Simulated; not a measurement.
# How long does r²SCAN take for LiSiNH2Te?

LiSiNH2Te has 6 atoms, and is taken here as neutral and with spin multiplicity 1. A run at the r²SCAN-D4/def2-SVP level (77 basis functions) finished in 2.2 s, on 1 thread of an Arm Neoverse V2. Every run below took under ten seconds.

Neighbour distances include: Si–Te 2.59 Å, N–Te 2.06 Å, Li–Te 2.66 Å, Si–N 1.65 Å. Single points, computed with an electronic-structure code. Each one ran with 1 thread of an Arm Neoverse V2.

| Method | Basis | Energy (hartree) | Wall time | Notes |
| --- | --- | --- | --- | --- |
| r²SCAN-D4 | def2-SVP (77 functions) | −620.78989 | 2.2 s | no search from other starts; core potential |
| HF | STO-3G (48 functions) | −6894.92828 | 0.46 s |  |

No ratio is drawn from the two times, since the runs differ in settings.

The r²SCAN-D4/def2-SVP run was launched with `dft run input.yaml --threads 1 --pin off --max-ram 2610MiB --events-out events.jsonl --progress --plain --runs-dir runs`.

Each time is the wall time of a single run on a host shared with other jobs, which makes it rough. The times of the program are those of a development build of December 2026. Unless noted, its times include a search for a lower state from other starts. Results belong to these settings; their convergence is not shown here.
